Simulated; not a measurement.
Timings for Be5Te4: PBE, PBE0 and more

Be5Te4 has 9 atoms, and is taken here as neutral and with spin multiplicity 1. A run at the PBE0-D4/def2-TZVP level (295 basis functions) took 11 s, on 4 threads of an Arm Neoverse V2. Every run below took under a minute.

Neighbour distances: Be–Te 2.24 to 2.58 Å, Be–Be 2.20 to 2.31 Å. Single points, run with an electronic-structure code. Settings: def2-TZVP (295 functions); no search from other starts; core potential. Each run used 4 threads of an Arm Neoverse V2.

Method    Energy (hartree)  HOMO–LUMO gap (eV)  Wall time  Notes
PBE-D4    −1145.97674       0.96                5.5 s      started from an earlier run
BHLYP-D4  −1145.87919       3.66                17 s       started from an earlier run
PBE0-D4   −1146.07506       2.25                11 s

No ratio to PBE-D4 is drawn for BHLYP-D4 or PBE0-D4, because of different settings or a start from an earlier run.

The PBE0-D4 run was launched with:
    dft run in.yaml --threads 4 --pin off --events-out ev --progress --plain --max-ram 6963MiB

Times are wall-clock times, each measured once on a shared host, where other jobs can slow it. The program was a development build of December 2026, and later builds may differ in speed. Results belong to these settings; their convergence is not shown here.
